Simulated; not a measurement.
# The cost of calculations on ZnPH4OCl

ZnPH4OCl has 8 atoms, and is taken here as neutral and with spin multiplicity 1. A geometry optimisation at the B3LYP/def2-SVP level (101 basis functions) took 54 s, on 2 threads of an Arm Neoverse V1. Every run below took under a minute.

Neighbour distances at the start include: Zn–P 2.29 Å, Zn–O 1.78 Å, Cl–H 1.34 Å, P–H 1.43 Å. No bond of normal length joins ZnPH3O and HCl, which come within 2.62 Å. Geometry optimisation, computed with an electronic-structure code. Settings: def2-SVP (101 functions). B3LYP took 54 s on 2 threads of an Arm Neoverse V1. Result: energy −2658.11382 hartree, dipole 1.49 D.

Neighbour distances at the start include: Zn–P 2.29 Å, Zn–O 1.78 Å, Cl–H 1.35 Å, P–H 1.44 to 1.45 Å. No bond of normal length joins ZnPH3O and HCl, which come within 1.89 Å. Geometry optimisation, computed with an electronic-structure code. Settings: def2-SVP (101 functions). PBE-D4 took 9.8 s on 2 threads of an AMD EPYC 9R45 (Zen 5). Result: energy −2657.32774 hartree, dipole 2.09 D.

The B3LYP run was launched with `dft run input.yaml --threads 2 --pin off --max-ram 3072MiB --backend cpu --events-out ev --progress --plain --runs-dir out`.

Each time is the wall time of a single run on a shared host, where other jobs can slow it. The times of the program are those of a development build of December 2026. Unless noted, its times include a search for a lower state from other starts. The results hold for the settings shown, and need not be converged.
